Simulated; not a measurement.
Timings for Ga64SiAs62: PBE and r²SCAN

The system is a supercell of composition Ga64SiAs62 with a charge of −1 per cell. A run at the r²SCAN level (127 atoms, 2×2×2 shifted k mesh) needed 61 s, on one NVIDIA H100 GPU and 4 threads of an AMD EPYC 7R13 (Zen 3). Every run below took under five minutes.

Cell: 127 atoms, edges of 16.023 Å, angles of 60°, 22.90 Å³ per atom. Single points with forces, run with an electronic-structure code. Settings: spin-polarised; total moment held. Each one ran with one NVIDIA H100 GPU and 4 threads of an AMD EPYC 7R13 (Zen 3).

Method  Basis                         k mesh         Gap (eV)  Largest force (eV/Å)  Net moment (μB)  Wall time  Notes
PBE     PAW (an earlier set), 420 eV  1×1×1          0.05      0.208                 1.00             9.6 s      started from an earlier run
r²SCAN  PAW (an earlier set), 500 eV  2×2×2 shifted  0.10      0.249                 1.00             61 s

No ratio is drawn from the two times, since the runs differ in settings.

Each time is the wall time of a single run on a host shared with other jobs, which makes it rough. Other jobs may have used the GPU too. The program was a development build of December 2026, and later builds may differ in speed. With spin, its times can include a search for a lower state. Gaps lie between the cell's highest filled and lowest empty level on the k mesh. The results hold for the settings shown, and need not be converged.
